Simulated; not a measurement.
# CH7AlCaGe: results and run times by method

CH7AlCaGe has 11 atoms, and is taken here as neutral and with spin multiplicity 1. A run at the r²SCAN-D4/def2-SVP level (123 basis functions) took 3.3 s, on 2 threads of an Arm Neoverse V2. Every run below took under ten seconds.

Neighbour distances include: Ca–Ge 2.79 Å, Al–Ge 2.54 Å, Ge–C 1.87 Å, Ca–Al 2.93 Å. Single points, computed with an electronic-structure code. Hardware for each run: 2 threads of an Arm Neoverse V2.
- r²SCAN-D4 (def2-SVP, 123 functions; no search from other starts): 3.3 s; energy −3038.70352 hartree
- HF (STO-3G, 52 functions): 0.28 s; energy −3002.03620 hartree

No cost ratio is given, since the runs differ in settings.

The r²SCAN-D4/def2-SVP run was launched with `dft run input.yaml --threads 2 --pin off --max-ram 4350MiB --events-out events.jsonl --progress --plain --runs-dir runs`.

Each time is the wall time of a single run on a shared host, where other jobs can slow it. The program was a development build of December 2026, and later builds may differ in speed. Unless noted, its times include a search for a lower state from other starts. The results hold for the settings shown, and need not be converged.
